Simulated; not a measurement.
# Timings for C3H5BN2: r²SCAN, CCSD(T) and more

C3H5BN2 (SMILES Bc1ccn[nH]1) has 11 atoms, and is taken here as neutral and with spin multiplicity 1. A run at the CCSD(T)/def2-SVP level (109 basis functions) took 19 s, on 2 threads of an Intel Xeon at 2.5 GHz (Skylake/Cascade Lake). Every run below took under a minute.

Neighbour distances include: N–N 1.32 Å, C–N 1.34 to 1.38 Å, C–C 1.40 to 1.41 Å, B–C 1.52 Å. Single points, run with an electronic-structure code. Each run used 2 threads of an Intel Xeon at 2.5 GHz (Skylake/Cascade Lake).

| Method | Basis | Energy (hartree) | Correlation energy (hartree) | Wall time | Notes |
| --- | --- | --- | --- | --- | --- |
| MP2 | def2-TZVPP (256 functions) | −251.13114 | −0.98202 | 17 s | 6 frozen orbitals |
| CCSD(T) | def2-SVP (109 functions) | −250.74200 | −0.87336 | 19 s | 6 frozen orbitals |

No cost ratio is given, since the runs differ in settings.

Another geometry was used too. Neighbour distances include: N–N 1.32 Å, C–N 1.33 to 1.37 Å, C–C 1.39 to 1.40 Å, B–C 1.52 Å. Single point, run with an electronic-structure code. Settings: def2-SVP (109 functions); no search from other starts. r²SCAN-D4 took 3.6 s on 2 threads of an Intel Xeon at 2.5 GHz (Skylake/Cascade Lake). Result: energy −251.31451 hartree, HOMO–LUMO gap 4.21 eV.

The CCSD(T)/def2-SVP run was launched with `dft run input.yaml --threads 2 --pin off --max-ram 5220MiB --events-out events.jsonl --progress --plain --runs-dir runs`.

Times are wall-clock times, each measured once on a shared host, where other jobs can slow it. The program was a development build of December 2026, and later builds may differ in speed. Unless noted, its times include a search for a lower state from other starts. Results belong to these settings; their convergence is not shown here.
